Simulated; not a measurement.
# What PBE and PBE0 cost for GaPH3Cl3

GaPH3Cl3 has 8 atoms, and is taken here as neutral and with spin multiplicity 3, which need not be its ground state. A run at the PBE0-D4/def2-TZVP level (214 basis functions) finished in 49 s, on 2 threads of an AMD EPYC 7R13 (Zen 3).

Neighbour distances: Ga–Cl 2.16 Å, Ga–P 2.49 Å, P–H 1.42 Å. Single points, computed with an electronic-structure code. Settings: def2-TZVP (214 functions); unrestricted; no search from other starts. Each one ran with 2 threads of an AMD EPYC 7R13 (Zen 3).

| Method | Energy (hartree) | Wall time | Notes |
| --- | --- | --- | --- |
| PBE-D4 | −3647.62800 | 22 s | started from an earlier run |
| r²SCAN-D4 | −3648.50387 | 44 s | started from an earlier run |
| PBE0-D4 | −3647.78755 | 49 s |  |

No ratio to PBE-D4 is drawn for r²SCAN-D4 or PBE0-D4, because of different settings or a start from an earlier run.

The PBE0-D4 run was launched with `dft run in.yaml --threads 2 --pin off --events-out ev --progress --plain --max-ram 32768MiB --backend cpu`.

Each time is the wall time of a single run on a host shared with other jobs, which makes it rough. The times of the program are those of a development build of December 2026. Results belong to these settings; their convergence is not shown here.
